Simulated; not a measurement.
# The cost of calculations on Hg3

Hg3 has 3 atoms, and is taken here with a charge of −1 and with spin multiplicity 2. A run at the CCSD(T)/def2-SVPD level (105 basis functions) needed 29 s, on 4 threads of an Arm Neoverse V2, building on an earlier run.

Neighbour distances: Hg–Hg 3.08 Å. Single points, computed with an electronic-structure code. Settings: unrestricted; no search from other starts; core potential; started from an earlier run. Each one ran with 4 threads of an Arm Neoverse V2.

| Method | Basis | Energy (hartree) | Correlation energy (hartree) | Wall time | Notes |
| --- | --- | --- | --- | --- | --- |
| LDA | def2-TZVPD (138 functions) | −459.93082 | – | 1.1 s |  |
| PBE | def2-TZVPD (138 functions) | −460.68129 | – | 2.2 s |  |
| B97M-V | def2-TZVPD (138 functions) | −460.54113 | – | 9.0 s |  |
| r²SCAN | def2-TZVPD (138 functions) | −460.77106 | – | 6.5 s | also forces |
| B3LYP | def2-TZVPD (138 functions) | −460.74116 | – | 3.0 s |  |
| PBE0 | def2-TZVPD (138 functions) | −460.55363 | – | 3.0 s |  |
| r²SCANh | def2-TZVPD (138 functions) | −460.69925 | – | 7.0 s |  |
| MP2 | def2-TZVPD (138 functions) | −459.02577 | −1.39840 | 2.6 s | no frozen orbitals |
| RPA@PBE | def2-TZVPD (138 functions) | −459.29794 | −1.72392 | 5.0 s | no frozen orbitals |
| CCSD(T) | def2-SVPD (105 functions) | −458.72112 | −1.12367 | 29 s | no frozen orbitals |

No ratio to PBE/def2-TZVPD is drawn for the higher levels, because of different settings or a start from an earlier run. The highest filled level lies above zero in at least one run, where the extra charge is then held only by the finite basis.

The CCSD(T)/def2-SVPD run was launched with `dft run in.yaml --threads 4 --pin off --events-out ev --progress --plain --max-ram 3916MiB`.

Times are wall-clock times, each measured once on a host shared with other jobs, which makes it rough. The times of the program are those of a development build of December 2026. Results belong to these settings; their convergence is not shown here.
